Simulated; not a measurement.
# How long does r²SCAN take for ScGa7N8?

The system is a periodic cell of composition ScGa7N8. A run at the r²SCAN level (96 atoms, 1×1×1 shifted k mesh) needed 11 s, on one NVIDIA H100 GPU and 4 threads of an AMD EPYC 7R13 (Zen 3). Every run below took under a minute.

Cell: 96 atoms, space group P1, edges of 9.659, 11.174 and 10.407 Å, angles of 90°, 11.70 Å³ per atom. Single point with forces, populations, fields on a grid and analysis of states, computed with an electronic-structure code. Settings: plane waves to 500 eV with PAW; a 1×1×1 shifted k mesh; no spin polarisation; symmetry off. r²SCAN took 11 s on one NVIDIA H100 GPU and 4 threads of an AMD EPYC 7R13 (Zen 3). Result: gap 3.59 eV, largest force 0.168 eV/Å.

Starting cell: 96 atoms, space group P1, edges of 9.731, 11.237 and 10.195 Å, angles of 90°, 11.61 Å³ per atom. Relaxation of the atoms and part of the cell, computed with an electronic-structure code. Further output: populations. Settings: plane waves to 420 eV with PAW; a 1×1×1 shifted k mesh; no spin polarisation; symmetry off. PBEsol took 18 s on one NVIDIA H100 GPU and 4 threads of an AMD EPYC 7R13 (Zen 3). Result: relaxed volume 11.70 Å³/atom, gap 3.12 eV.

The r²SCAN run was launched with `dft run in.yaml --threads 4 --pin off --max-ram 42750MiB --runs-dir r --events-out ev --progress --plain --backend cuda --devices 0, --max-vram 37GiB`.

Each time is the wall time of a single run on a shared host, where other jobs can slow it. Other jobs may have used the GPU too. The times of the program are those of a development build of December 2026. Gaps are read on the k mesh, which can miss the band edges. The results hold for the settings shown, and need not be converged.
